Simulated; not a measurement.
# Timings for B31SnAs32: r²SCAN and HSE06

The system is a supercell of composition B31SnAs32. A run at the HSE06 level (64 atoms, 1×1×1 shifted k mesh) finished in 32 s, on one NVIDIA GB200 GPU and 8 threads of an Arm Neoverse V2.

Cell: 64 atoms, edges of 9.536 Å, angles of 90°, 13.55 Å³ per atom. Single points with forces, populations and analysis of states, run with an electronic-structure code. Settings: a 1×1×1 shifted k mesh; spin-polarised; symmetry off. Each one ran with one NVIDIA GB200 GPU and 8 threads of an Arm Neoverse V2.

| Method | Basis | Gap (eV) | Largest force (eV/Å) | Net moment (μB) | Wall time |
| --- | --- | --- | --- | --- | --- |
| r²SCAN | PAW, 500 eV | 0.16 | 0.212 | 1.00 | 5.4 s |
| HSE06 | PAW, 420 eV | – | 0.176 | – | 32 s |

No cost ratio is given, since the runs differ in settings. At one k point in this cell, the results of HSE06 may be off.

The HSE06 run was launched with `dft run in.yaml --threads 8 --pin off --max-ram 118750MiB --runs-dir r --events-out ev --progress --plain --backend cuda --devices 0, --max-vram 170GiB`.

Each time is the wall time of a single run on a host shared with other jobs, which makes it rough. Other jobs may have used the GPU too. The program was a development build of December 2026, and later builds may differ in speed. With spin, its times can include a search for a lower state. Gaps lie between the cell's highest filled and lowest empty level on the k mesh. Results belong to these settings; their convergence is not shown here.
